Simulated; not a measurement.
# Timings for GaHOCl: PBE, CCSD(T) and more

GaHOCl has 4 atoms, and is taken here with a charge of −1 and with spin multiplicity 1. A run at the CCSD(T)/def2-TZVPPD level (162 basis functions) finished in 18 s, on 2 threads of an Intel Xeon Platinum 8375C (Ice Lake). Every run below took under a minute.

Neighbour distances: Ga–Cl 2.41 Å, O–Cl 1.61 Å, Ga–H 1.71 Å. Single points, run with an electronic-structure code. Settings: def2-TZVPPD (162 functions). Hardware for each run: 2 threads of an Intel Xeon Platinum 8375C (Ice Lake).

| Method | Energy (hartree) | Correlation energy (hartree) | HOMO–LUMO gap (eV) | Wall time | Notes |
| --- | --- | --- | --- | --- | --- |
| PBE-D4 | −2460.34740 | – | – | 1.8 s |  |
| r²SCAN-D4 | −2460.81119 | – | – | 3.7 s |  |
| B3LYP-D4 | −2460.96664 | – | – | 3.3 s |  |
| PBE0-D4 | −2460.40516 | – | 3.87 | 2.3 s |  |
| ωB97M-V | −2460.73908 | – | – | 6.5 s |  |
| CCSD(T) | −2458.87931 | −0.71746 | – | 18 s | 15 frozen orbitals |

On like hardware and at like settings, r²SCAN-D4 took about 2.1 times as long as PBE-D4, ωB97M-V about 3.7 times and CCSD(T) about 10 times.

The CCSD(T) run was launched with `dft run in.yaml --threads 2 --pin off --events-out ev --progress --plain --max-ram 4352MiB`.

Times are wall-clock times, each measured once on a shared host, where other jobs can slow it. The program was a development build of December 2026, and later builds may differ in speed. Unless noted, its times include a search for a lower state from other starts. Results belong to these settings; their convergence is not shown here.
